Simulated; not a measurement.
# Ge127As at 2 levels of theory: results, times and hardware

The system is a supercell of composition Ge127As. A run at the r²SCAN level (128 atoms, 1×1×1 shifted k mesh) took 30 s, on one NVIDIA GB200 GPU and 8 threads of an Arm Neoverse V2. Every run below took under a minute.

Cell: 128 atoms, edges of 16.053 Å, angles of 60°, 22.85 Å³ per atom. Single point with forces, populations and analysis of states, run with an electronic-structure code. Settings: plane waves to 500 eV with PAW; a 1×1×1 shifted k mesh; spin-polarised; symmetry off. r²SCAN took 30 s on one NVIDIA GB200 GPU and 8 threads of an Arm Neoverse V2. Result: gap 0.07 eV, largest force 0.040 eV/Å, net moment 0.93 μB.

Starting cell: 128 atoms, edges of 16.053 Å, angles of 60°, 22.85 Å³ per atom. Its atoms' positions may differ from those above. Relaxation of the atoms, computed with an electronic-structure code. Further output: populations. Settings: plane waves to 420 eV with PAW; a 1×1×1 shifted k mesh; spin-polarised; symmetry off. PBEsol took 17 s on one NVIDIA GB200 GPU and 8 threads of an Arm Neoverse V2. Result: no gap.

The r²SCAN run was launched with `dft run in.yaml --threads 8 --pin off --max-ram 118750MiB --runs-dir r --events-out ev --progress --plain --backend cuda --devices 0, --max-vram 170GiB`.

Each time is the wall time of a single run on a host shared with other jobs, which makes it rough. Other jobs may have used the GPU too. The times of the program are those of a development build of December 2026. With spin, its times can include a search for a lower state. Gaps lie between the cell's highest filled and lowest empty level on the k mesh. The 1×1×1 mesh is coarse, and a denser one would cost more. Some runs may not have reached the lowest state. Results belong to these settings; their convergence is not shown here.
